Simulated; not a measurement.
# What LDA and CCSD(T) cost for CH2ClInSe

CH2ClInSe (SMILES [Cl][In]1[CH2][Se]1) has 6 atoms, and is taken here as neutral and with spin multiplicity 1. A run at the CCSD(T)/def2-TZVPP level (199 basis functions) took 91 s, on 4 threads of an Arm Neoverse V2.

Neighbour distances include: In–Se 2.49 Å, In–Cl 2.28 Å, In–C 2.10 Å, C–Se 2.05 Å. Single points, run with an electronic-structure code. Settings: core potential. Each run used 4 threads of an Arm Neoverse V2.

| Method | Basis | Energy (hartree) | Correlation energy (hartree) | HOMO–LUMO gap (eV) | Dipole (D) | Wall time | Notes |
| --- | --- | --- | --- | --- | --- | --- | --- |
| LDA | def2-TZVPP (199 functions) | −3085.67480 | – | 2.17 | – | 1.0 s |  |
| BLYP-D4 | def2-TZVPP (199 functions) | −3091.24167 | – | 2.17 | – | 1.9 s |  |
| B97M-V | def2-TZVPP (199 functions) | −3090.70408 | – | 2.63 | – | 8.5 s |  |
| r²SCAN-D4 | def2-TZVPP (199 functions) | −3091.26772 | – | 2.64 | 2.32 | 4.1 s | also forces |
| HSE06-D4 | def2-TZVPP (199 functions) | −3090.77449 | – | 3.34 | – | 2.8 s |  |
| PBE0-D4 | def2-TZVPP (199 functions) | −3090.78246 | – | 4.10 | – | 2.7 s |  |
| r²SCANh-D4 | def2-TZVPP (199 functions) | −3091.24691 | – | 3.32 | – | 4.6 s |  |
| B2PLYP | def2-TZVPP (199 functions) | −3090.50129 | – | – | – | 4.9 s | 19 frozen orbitals |
| MP2 | def2-QZVPP (358 functions) | −3089.13315 | −1.42905 | – | – | 13 s | 19 frozen orbitals |
| RPA@PBE | def2-TZVPP (199 functions) | −3088.94842 | −1.37084 | – | – | 4.3 s | 19 frozen orbitals |
| CCSD(T) | def2-TZVPP (199 functions) | −3088.60286 | −0.96162 | – | – | 91 s | 19 frozen orbitals |

At the same numerical settings on the same kind of machine, B2PLYP/def2-TZVPP took about 4.9 times as long as LDA/def2-TZVPP, RPA@PBE/def2-TZVPP about 4.3 times and CCSD(T)/def2-TZVPP about 91 times. No ratio to LDA/def2-TZVPP is drawn for r²SCAN-D4/def2-TZVPP or MP2/def2-QZVPP, since the runs differ in settings.

The CCSD(T)/def2-TZVPP run was launched with `dft run in.yaml --threads 4 --pin off --events-out ev --progress --plain --max-ram 10444MiB`.

Times are wall-clock times, each measured once on a host shared with other jobs, which makes it rough. The program was a development build of December 2026, and later builds may differ in speed. Unless noted, its times include a search for a lower state from other starts. Results belong to these settings; their convergence is not shown here.
